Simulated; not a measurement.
# CH2BFGa at 2 levels of theory: results, times and hardware

CH2BFGa has 6 atoms, and is taken here with a charge of +1 and with spin multiplicity 3, which need not be its ground state. A run at the PBE0/def2-TZVPD level (186 basis functions) finished in 69 s, on 1 thread of an Intel Xeon at 2.5 GHz (Skylake/Cascade Lake). Every run below took under five minutes.

Neighbour distances: Ga–C 2.44 Å, B–F 1.27 Å, B–C 1.43 Å, C–H 1.11 Å. Single point, computed with an electronic-structure code. Settings: def2-TZVPD (186 functions); unrestricted. PBE0 took 69 s on 1 thread of an Intel Xeon at 2.5 GHz (Skylake/Cascade Lake). Result: energy −2088.12890 hartree.

Another geometry was used too. Neighbour distances: Ga–C 2.32 Å, B–F 1.25 Å, B–C 1.43 Å, C–H 1.10 to 1.11 Å. Single point, computed with an electronic-structure code. Settings: def2-SVP (84 functions); unrestricted; no search from other starts. r²SCAN-D4 took 7.2 s on 1 thread of an Intel Xeon at 2.5 GHz (Skylake/Cascade Lake). Result: energy −2088.03440 hartree.

The PBE0/def2-TZVPD run was launched with `dft run input.yaml --threads 1 --pin off --max-ram 2610MiB --events-out events.jsonl --progress --plain --runs-dir runs`.

Each time is the wall time of a single run on a host shared with other jobs, which makes it rough. The times of the program are those of a development build of December 2026. Unless noted, its times include a search for a lower state from other starts. Results belong to these settings; their convergence is not shown here.
